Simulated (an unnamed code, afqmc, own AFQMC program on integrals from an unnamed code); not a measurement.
BS at 17 levels of theory: results, times and hardware

BS has 2 atoms, and is taken here with a charge of +1 and with spin multiplicity 3, which need not be its ground state. A run at the CCSDT(Q)/cc-pVTZ level (64 basis functions) took 48 s in the unnamed code, on 1 thread of an Arm Neoverse V2.

Neighbour distances: B–S 1.61 Å. Single points, computed with the unnamed code.

Method          Basis                       Energy (hartree)  Correlation energy (hartree)  Wall time  Hardware                                            Notes
BLYP            cc-pVTZ (64 functions)      −422.57454        –                             1.2 s      1 thread, Arm Neoverse V2                           unrestricted
PBE             cc-pVTZ (64 functions)      −422.36396        –                             1.1 s      1 thread, Arm Neoverse V2                           unrestricted
r²SCAN          cc-pVTZ (64 functions)      −422.53583        –                             2.6 s      1 thread, Arm Neoverse V2                           unrestricted
HF              cc-pVTZ (64 functions)      −421.82410        –                             0.39 s     1 thread, Arm Neoverse V2                           unrestricted
B3LYP           cc-pVTZ (64 functions)      −422.59620        –                             0.93 s     1 thread, Arm Neoverse V2                           unrestricted
PBE0            cc-pVTZ (64 functions)      −422.40151        –                             0.90 s     1 thread, Arm Neoverse V2                           unrestricted
ωB97M-V         cc-pVTZ (64 functions)      −422.54728        –                             2.7 s      1 thread, Arm Neoverse V2                           unrestricted
PBE-QIDH        cc-pVTZ (64 functions)      −422.30760        –                             1.4 s      1 thread, Arm Neoverse V2                           6 frozen orbitals; unrestricted
RPA@PBE         cc-pVTZ (64 functions)      −422.15613        −0.35020                      1.5 s      1 thread, Arm Neoverse V2                           6 frozen orbitals; unrestricted
SC-NEVPT2(6,6)  cc-pVDZ (32 functions)      −421.94314        –                             0.60 s     1 thread, Arm Neoverse V2                           frozen core; restricted open-shell; no search from other starts
CCSD(T)         cc-pVTZ (64 functions)      −422.03771        −0.21359                      1.9 s      1 thread, Arm Neoverse V2                           6 frozen orbitals; unrestricted
CCSD(T)         def2-QZVPP (127 functions)  −422.06004        −0.22851                      11 s       1 × NVIDIA H100 + 1 thread, AMD EPYC 7R13 (Zen 3)   6 frozen orbitals; unrestricted
CCSDT           def2-SVP (32 functions)     −421.82243        −0.17046                      1.5 s      1 thread, Arm Neoverse V2                           6 frozen orbitals; unrestricted; density fitting
CCSDT(Q)        cc-pVTZ (64 functions)      −422.03979        −0.21567                      48 s       1 thread, Arm Neoverse V2                           6 frozen orbitals; unrestricted
CCSDTQ          cc-pVDZ (32 functions)      −421.97252        −0.16930                      10 s       1 × NVIDIA H100 + 5 threads, AMD EPYC 7R13 (Zen 3)  6 frozen orbitals; unrestricted
full CI         cc-pVDZ (32 functions)      −421.97251        –                             11 s       1 × NVIDIA H100 + 5 threads, AMD EPYC 7R13 (Zen 3)  6 frozen orbitals; restricted open-shell

No ratio to PBE/cc-pVTZ is drawn for the higher levels, because of different hardware or settings or searches for a lower state. CCSDT(Q)/cc-pVTZ lies 2.08 millihartree below CCSD(T)/cc-pVTZ.

The geometry is the same as above. Single point, computed with afqmc (an in-house AFQMC program). Settings: 6-31G (22 functions); unrestricted; 8 correlated electrons; integrals made beforehand. AFQMC/CISD (phaseless, with the CISD trial state; statistical error 0.11 millihartree) result: energy −421.81368 hartree.

Another geometry was used too. Neighbour distances: B–S 1.70 Å. Single points, computed with the unnamed code. Hardware for each run: 1 thread of an Arm Neoverse V2.

Method  Basis                       Energy (hartree)  Correlation energy (hartree)  Wall time  Notes
PBE     cc-pVTZ (64 functions)      −422.37161        –                             1.2 s      unrestricted
MP2     aug-cc-pVDZ (50 functions)  −421.95605        −0.14737                      0.75 s     6 frozen orbitals; restricted open-shell

No cost ratio is given, since the runs differ in settings.

The CCSDT(Q)/cc-pVTZ run was launched with:
    dft run in.yaml --threads 1 --pin off --events-out ev --progress --plain --max-ram 2393MiB

Each time is the wall time of a single run on a host shared with other jobs, which makes it rough. Other jobs may have used the GPU too. The times of the unnamed code are those of a development build of December 2026. Unless noted, its times include a search for a lower state from other starts. The results hold for the settings shown, and need not be converged.
